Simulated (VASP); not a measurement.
# The cost of calculations on ScNb

The system is a crystal of composition ScNb. A run at the r²SCAN-D3(BJ) level (2 atoms, 3×3×2 k mesh) took 24 s in VASP, with 1 MPI rank on an Intel Xeon.

Cell: 2 atoms, space group P-6m2, edges of 3.066, 3.066 and 5.072 Å, angles of 90°, 90° and 120°, 20.64 Å³ per atom. Single points with forces and stress, run with VASP 6.6.1. Settings: no spin polarisation. Each one ran with 1 MPI rank on an Intel Xeon.

| Method | Basis | k mesh | Gap (eV) | Pressure (GPa) | Wall time | Notes |
| --- | --- | --- | --- | --- | --- | --- |
| LDA | PAW (Nb_sv, Sc_sv), 500 eV | 21×21×10 | none | −7.4 | 1.7 min |  |
| PBE | PAW (Nb_sv, Sc_sv), 500 eV | 11×11×6 | none | −0.2 | 27 s |  |
| r²SCAN-D3(BJ) | PAW (Nb_sv, Sc_sv), 550 eV | 3×3×2 | none | −3.8 | 24 s | also fields on a grid |

No ratio to PBE is drawn for r²SCAN-D3(BJ), since the runs differ in settings. The time of r²SCAN-D3(BJ) includes a first step with PBE, which took 6.9 s.

Each step of the r²SCAN-D3(BJ) run was launched with `mpirun -np 1 vasp_std > vasp.out`.

Each time is the wall time of a single run on a shared host, where other jobs can slow it. The 3×3×2 mesh is coarse, and a denser one would cost more. The results hold for the settings shown, and need not be converged.
